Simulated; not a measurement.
# Timings for CH8AlNSi: r²SCAN, CCSD(T) and more

CH8AlNSi (SMILES [CH3][AlH][NH][SiH3]) has 12 atoms, and is taken here as neutral and with spin multiplicity 1. A run at the CCSD(T)/def2-SVP level (104 basis functions) took 5.1 s, on 2 threads of an Intel Xeon at 2.7 GHz. Every run below took under ten seconds.

Neighbour distances include: Si–N 1.76 Å, Al–N 1.81 Å, Al–C 1.96 Å, Si–H 1.50 to 1.51 Å. Single points, run with an electronic-structure code. Each one ran with 2 threads of an Intel Xeon at 2.7 GHz.
- PBE0 (def2-TZVPD, 232 functions; also forces): 6.9 s; energy −629.34458 hartree, HOMO–LUMO gap 7.00 eV, dipole 0.37 D
- MP2 (def2-TZVPP, 258 functions; 12 frozen orbitals): 5.4 s; energy −628.54987 hartree, correlation energy −0.60388 hartree
- CCSD(T) (def2-SVP, 104 functions; 12 frozen orbitals): 5.1 s; energy −628.20211 hartree, correlation energy −0.55666 hartree

No ratio to PBE0/def2-TZVPD is drawn for MP2/def2-TZVPP or CCSD(T)/def2-SVP, since the runs differ in settings.

Another geometry was used too. Neighbour distances include: Si–N 1.74 Å, Al–N 1.80 Å, Al–C 1.99 Å, Si–H 1.46 to 1.47 Å. Single point, run with an electronic-structure code. Settings: def2-SVP (104 functions); no search from other starts. r²SCAN-D4 took 1.9 s on 2 threads of an Intel Xeon at 2.7 GHz. Result: energy −629.28785 hartree.

The CCSD(T)/def2-SVP run was launched with `dft run input.yaml --threads 2 --pin off --max-ram 4350MiB --events-out events.jsonl --progress --plain --runs-dir runs`.

Times are wall-clock times, each measured once on a host shared with other jobs, which makes it rough. The times of the program are those of a development build of December 2026. Unless noted, its times include a search for a lower state from other starts. The results hold for the settings shown, and need not be converged.
